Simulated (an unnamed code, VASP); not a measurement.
# Al4Sb3P at 4 levels of theory: results, times and hardware

The system is a crystal of composition Al4Sb3P. A run at the HSE06 level (8 atoms, 4×4×2 k mesh) finished in 87 s in the unnamed code, on 4 threads of an Arm Neoverse V2.

Cell: 8 atoms, space group P-4m2, edges of 4.244, 4.244 and 11.982 Å, angles of 90°, 26.98 Å³ per atom. Single points with forces, stress and bands on a path, run with the unnamed code. Settings: no spin polarisation. Each run used 4 threads of an Arm Neoverse V2.
- PBE (plane waves to 420 eV with PAW; 6×6×2 mesh): 9.6 s; gap 0.84 eV, pressure 1.2 GPa, largest force 0.064 eV/Å
- r²SCAN (plane waves to 500 eV with PAW; 6×6×2 mesh): 8.2 s; gap 1.15 eV, pressure 0.0 GPa, largest force 0.001 eV/Å
- HSE06 (plane waves to 420 eV with PAW; 4×4×2 mesh): 87 s; gap 1.43 eV, pressure −0.1 GPa, largest force 0.013 eV/Å
- PBE0 (plane waves to 420 eV with PAW; 4×4×2 mesh): 1.7 min; gap 2.08 eV, pressure −0.2 GPa, largest force 0.016 eV/Å

No ratio to PBE is drawn for r²SCAN, HSE06 or PBE0, since the runs differ in settings.

Starting cell: 8 atoms, space group P-4m2, edges of 4.275, 4.275 and 12.060 Å, angles of 90°, 27.55 Å³ per atom. Relaxation of cell and atoms, computed with VASP 6.6.1. Settings: plane waves to 550 eV with PAW (Al, P, Sb); a 6×6×2 k mesh; no spin polarisation; r²SCAN. Result: relaxed volume 27.03 Å³/atom, gap 1.13 eV.

The HSE06 run was launched with `dft run input.yaml --threads 4 --pin off --max-ram 6451MiB --backend cpu --events-out ev --progress --plain --runs-dir out`.

Each time is the wall time of a single run on a shared host, where other jobs can slow it. The unnamed code was a development build of December 2026, and later builds may differ in speed. Gaps are read on the k mesh, which can miss the band edges. Results belong to these settings; their convergence is not shown here.
